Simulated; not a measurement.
The cost of calculations on Sc3N3

Sc3N3 has 6 atoms, and is taken here as neutral and with spin multiplicity 1. A run at the CCSD(T)/def2-SVP level (135 basis functions) needed 64 s, on 4 threads of an Arm Neoverse V2, building on an earlier run. Every run below took under five minutes.

Neighbour distances: Sc–Sc 2.81 to 3.87 Å, Sc–N 1.83 to 2.05 Å, N–N 1.28 Å. Single points, run with an electronic-structure code. Settings: no search from other starts. Each one ran with 4 threads of an Arm Neoverse V2.

Method     Basis                      Energy (hartree)  Correlation energy (hartree)  HOMO–LUMO gap (eV)  Dipole (D)  Wall time  Notes
LDA        def2-TZVP (228 functions)  −2439.41626       –                             0.44                –           2.5 s      started from an earlier run
PBE-D4     def2-TZVP (228 functions)  −2445.66290       –                             0.46                3.43        5.5 s      started from an earlier run; also forces
r²SCAN-D4  def2-TZVP (228 functions)  −2446.28658       –                             0.63                –           11 s       started from an earlier run
HF         STO-3G (69 functions)      −2417.63667       –                             3.91                –           0.50 s
B3LYP-D4   def2-TZVP (228 functions)  −2446.51314       –                             1.37                –           9.0 s      started from an earlier run
PBE0-D4    def2-TZVP (228 functions)  −2445.70124       –                             1.59                –           9.0 s      started from an earlier run
B2PLYP     def2-TZVP (228 functions)  −2445.85933       –                             –                   –           14 s       18 frozen orbitals; started from an earlier run
MP2        def2-TZVP (228 functions)  −2444.15304       −1.51955                      –                   –           21 s       18 frozen orbitals; started from an earlier run
CCSD(T)    def2-SVP (135 functions)   −2443.43035       −1.28911                      –                   –           64 s       18 frozen orbitals; started from an earlier run

No ratio to PBE-D4/def2-TZVP is drawn for the higher levels, since the runs differ in settings. The T1 diagnostic reaches 0.064, so coupled cluster is less dependable here than usual.

The CCSD(T)/def2-SVP run was launched with:
    dft run in.yaml --threads 4 --pin off --events-out ev --progress --plain --max-ram 4787MiB

Times are wall-clock times, each measured once on a shared host, where other jobs can slow it. The program was a development build of December 2026, and later builds may differ in speed. The results hold for the settings shown, and need not be converged.
